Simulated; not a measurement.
How long does PBE0 take for CH9N4Ta?

CH9N4Ta has 15 atoms, and is taken here with a charge of −1 and with spin multiplicity 2. A run at the PBE0/def2-SVPD level (207 basis functions) needed 19 s, on 2 threads of an Arm Neoverse V1. Every run below took under a minute.

Neighbour distances: Ta–N 1.78 to 2.00 Å, C–N 1.42 Å, N–H 1.02 Å, C–H 1.11 Å. Single point, computed with an electronic-structure code. Settings: def2-SVPD (207 functions); unrestricted; no search from other starts; core potential. PBE0 took 19 s on 2 threads of an Arm Neoverse V1. Result: energy −319.15304 hartree.

Another geometry was used too. Neighbour distances: Ta–N 1.83 to 2.08 Å, C–N 1.44 Å, N–H 0.98 to 1.08 Å, C–H 1.06 to 1.09 Å. The geometry need not be a minimum. Single point, run with an electronic-structure code. Settings: def2-TZVPD (309 functions); unrestricted; core potential. revPBE0-D3(BJ) took 44 s on 4 threads of an Arm Neoverse V2. Result: energy −319.67001 hartree.

The PBE0/def2-SVPD run was launched with:
    dft run input.yaml --threads 2 --pin off --max-ram 6090MiB --events-out events.jsonl --progress --plain --runs-dir runs

Times are wall-clock times, each measured once on a host shared with other jobs, which makes it rough. The program was a development build of December 2026, and later builds may differ in speed. Unless noted, its times include a search for a lower state from other starts. Results belong to these settings; their convergence is not shown here.
